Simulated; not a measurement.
# The cost of calculations on As2O3

The system is a periodic cell of composition As2O3. A relaxation of cell and atoms at the r²SCAN level (20 atoms, 4×2×4 k mesh) finished in 3.8 min, on 8 threads of an Intel Xeon 6975P-C (Granite Rapids). Every run below took under five minutes.

Starting cell: 20 atoms, edges of 7.496, 13.152 and 5.270 Å, angles of 90°, 25.98 Å³ per atom. Relaxations of cell and atoms, run with an electronic-structure code. Settings: a 4×2×4 k mesh; no spin polarisation.
- LDA (plane waves to 420 eV with PAW (an earlier set)): 75 s on 8 threads of an AMD EPYC 9R45 (Zen 5); relaxed volume 14.51 Å³/atom, gap 2.87 eV
- PBEsol (plane waves to 420 eV with PAW (an earlier set)): 82 s on 8 threads of an AMD EPYC 9R45 (Zen 5); relaxed volume 16.48 Å³/atom, gap 2.89 eV
- r²SCAN (plane waves to 500 eV with PAW (an earlier set)): 3.8 min on 8 threads of an Intel Xeon 6975P-C (Granite Rapids); relaxed volume 16.25 Å³/atom, gap 3.20 eV

No ratio to LDA is drawn for r²SCAN, since the runs differ in hardware and settings.

The r²SCAN run was launched with `dft run input.yaml --threads 8 --pin off --max-ram 22528MiB --backend cpu --events-out ev --progress --plain --runs-dir out`.

Each time is the wall time of a single run on a host shared with other jobs, which makes it rough. The times of the program are those of a development build of December 2026. Gaps are read on the k mesh, which can miss the band edges. Results belong to these settings; their convergence is not shown here.
